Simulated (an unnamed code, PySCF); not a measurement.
# How long does PBE0 take for C2H9NOSi?

C2H9NOSi (SMILES N[SiH2]CCO) has 14 atoms, and is taken here as neutral and with spin multiplicity 1. An NMR calculation at the PBE0/pcSseg-1 level (137 basis functions) needed 64 s in PySCF, on 1 thread of an Intel Xeon at 2.5 GHz.

Neighbour distances at the start include: Si–N 1.64 Å, Si–C 1.82 Å, C–O 1.37 Å, C–C 1.60 Å. Geometry optimisation, run with the unnamed code. Settings: def2-SVP (119 functions); BHLYP on 2 threads of an Arm Neoverse V1. Result: energy −500.73805 hartree, dipole 1.46 D.

Another geometry was used too. Neighbour distances include: Si–N 1.72 Å, Si–C 1.90 Å, C–O 1.41 Å, C–C 1.53 Å. NMR calculation with field gradients and fields on a grid, computed with PySCF 2.14.0 (with in-house routines). Settings: pcSseg-1 (137 functions); density fitting. PBE0 took 64 s on 1 thread of an Intel Xeon at 2.5 GHz. Result: mean C shielding 143.3 ppm, mean H shielding 29.49 ppm, HOMO–LUMO gap 7.85 eV.

The BHLYP/def2-SVP run was launched with `dft run input.yaml --threads 2 --pin off --max-ram 3072MiB --backend cpu --events-out ev --progress --plain --runs-dir out`.

Times are wall-clock times, each measured once on a shared host, where other jobs can slow it. Results belong to these settings; their convergence is not shown here.
